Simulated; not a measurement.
# CH2ClGeSi: results and run times by method

CH2ClGeSi has 6 atoms, and is taken here with a charge of +1 and with spin multiplicity 1. A run at the r²SCAN-D4/def2-SVP level (92 basis functions) finished in 1.8 s, on 2 threads of an Arm Neoverse V2. Every run below took under ten seconds.

Neighbour distances: Ge–Cl 2.10 Å, Ge–C 2.24 Å, Si–C 1.82 Å, C–H 1.09 Å. Single points, run with an electronic-structure code. Each run used 2 threads of an Arm Neoverse V2.
- r²SCAN-D4 (def2-SVP, 92 functions; no search from other starts): 1.8 s; energy −2865.09098 hartree, HOMO–LUMO gap 2.27 eV
- HF (STO-3G, 43 functions): 0.24 s; energy −2830.31373 hartree

No cost ratio is given, since the runs differ in settings.

The r²SCAN-D4/def2-SVP run was launched with `dft run input.yaml --threads 2 --pin off --max-ram 4350MiB --events-out events.jsonl --progress --plain --runs-dir runs`.

Times are wall-clock times, each measured once on a shared host, where other jobs can slow it. The times of the program are those of a development build of December 2026. Unless noted, its times include a search for a lower state from other starts. Results belong to these settings; their convergence is not shown here.
